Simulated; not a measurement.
# Timings for NbMo3S8: PBE and r²SCAN

The system is a periodic cell of composition NbMo3S8. A run at the r²SCAN level (12 atoms, 8×8×6 k mesh) finished in 7.8 min, on 4 threads of an Arm Neoverse V1.

Cell: 12 atoms, edges of 6.593, 6.593 and 7.763 Å, angles of 115.4°, 115.4° and 60°, 21.15 Å³ per atom. Single points with forces, stress, bands on a path, DOS, populations and fields on a grid, computed with an electronic-structure code. Settings: an 8×8×6 k mesh; no spin polarisation. Hardware for each run: 4 threads of an Arm Neoverse V1.

| Method | Basis | Gap (eV) | Pressure (GPa) | Largest force (eV/Å) | Wall time |
| --- | --- | --- | --- | --- | --- |
| PBE | PAW, 420 eV | none | 0.0 | 0.002 | 5.1 min |
| r²SCAN | PAW, 500 eV | none | −1.0 | 0.278 | 7.8 min |

No ratio is drawn from the two times, since the runs differ in settings.

The r²SCAN run was launched with `dft run input.yaml --threads 4 --pin off --max-ram 8192MiB --backend cpu --events-out ev --progress --plain --runs-dir out`.

Times are wall-clock times, each measured once on a host shared with other jobs, which makes it rough. The program was a development build of December 2026, and later builds may differ in speed. The results hold for the settings shown, and need not be converged.
